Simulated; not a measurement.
# What LDA and r²SCAN cost for Cu14Zn

The system is a supercell of composition Cu14Zn. A run at the r²SCAN level (15 atoms, 4×4×4 k mesh) took 18 s, on 8 threads of an Intel Xeon 6975P-C (Granite Rapids).

Cell: 15 atoms, edges of 6.288 Å, angles of 109.5°, 12.76 Å³ per atom. Single points with forces, run with an electronic-structure code. Settings: a 4×4×4 k mesh; no spin polarisation. Hardware for each run: 8 threads of an Intel Xeon 6975P-C (Granite Rapids).
- LDA (plane waves to 420 eV with PAW (an earlier set)): 12 s; no gap, largest force 0.117 eV/Å
- PBEsol (plane waves to 420 eV with PAW (an earlier set)): 13 s; no gap, largest force 0.070 eV/Å
- r²SCAN (plane waves to 500 eV with PAW (an earlier set)): 18 s; no gap, largest force 0.057 eV/Å

No ratio to LDA is drawn for r²SCAN, since the runs differ in settings.

The r²SCAN run was launched with `dft run input.yaml --threads 8 --pin off --max-ram 18841MiB --backend cpu --events-out ev --progress --plain --runs-dir out`.

Each time is the wall time of a single run on a host shared with other jobs, which makes it rough. The times of the program are those of a development build of December 2026. The results hold for the settings shown, and need not be converged.
